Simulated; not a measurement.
# Timings for CH3OSSi: HF and r²SCAN

CH3OSSi (SMILES C1O[SiH]=[S+]1) has 7 atoms, and is taken here with a charge of +1 and with spin multiplicity 1. A run at the r²SCAN-D4/def2-SVP level (79 basis functions) needed 1.3 s, on 1 thread of an Intel Xeon Platinum 8488C (Sapphire Rapids).

Neighbour distances include: Si–S 2.11 Å, C–S 1.86 Å, Si–O 1.62 Å, C–O 1.42 Å. Single points, run with an electronic-structure code. Each one ran with 1 thread of an Intel Xeon Platinum 8488C (Sapphire Rapids).
- r²SCAN-D4 (def2-SVP, 79 functions; no search from other starts): 1.3 s; energy −802.11258 hartree
- HF (STO-3G, 31 functions): 0.16 s; energy −791.59431 hartree

No cost ratio is given, since the runs differ in settings.

The r²SCAN-D4/def2-SVP run was launched with `dft run input.yaml --threads 1 --pin off --max-ram 2610MiB --events-out events.jsonl --progress --plain --runs-dir runs`.

Each time is the wall time of a single run on a host shared with other jobs, which makes it rough. The program was a development build of December 2026, and later builds may differ in speed. Unless noted, its times include a search for a lower state from other starts. The results hold for the settings shown, and need not be converged.
